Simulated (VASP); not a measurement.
# How long does r²SCAN take for RbLuS2?

The system is a disordered cell of composition RbLuS2. A run at the r²SCAN level (4 atoms, 4×4×4 shifted k mesh) finished in 5.6 min in VASP, with 1 MPI rank on an Intel Xeon.

Cell: 4 atoms, edges of 5.250, 4.350 and 5.145 Å, angles of 85.7°, 85.4° and 73.2°, 27.99 Å³ per atom. Single point with forces, stress and fields on a grid, run with VASP 6.6.1. Settings: plane waves to 580 eV with PAW (Lu, Rb_sv, S); a 4×4×4 shifted k mesh; no spin polarisation. r²SCAN took 5.6 min with 1 MPI rank on an Intel Xeon. Result: gap 0.95 eV, pressure −2.7 GPa, largest force 2.717 eV/Å.

The forces show that the atoms are well away from equilibrium. The time of r²SCAN includes a first step with PBE, which took 1.9 min.

Another structure of this composition: 4 atoms, edges of 4.866, 5.185 and 4.282 Å, angles of 79.2°, 104.8° and 106.8°, 24.81 Å³ per atom. Single point with forces, stress and fields on a grid, run with VASP 6.6.1. Settings: plane waves to 520 eV with PAW (Lu, Rb_sv, S); a 3×3×3 k mesh; no spin polarisation. PBE took 25 s with 1 MPI rank on an Intel Xeon (Emerald Rapids). Result: gap 0.09 eV, pressure 8.8 GPa, largest force 0.454 eV/Å.

Each step of the r²SCAN run was launched with `mpirun -np 1 vasp_std > vasp.out`.

Times are wall-clock times, each measured once on a host shared with other jobs, which makes it rough. Gaps lie between the cell's highest filled and lowest empty level on the k mesh. Results belong to these settings; their convergence is not shown here.
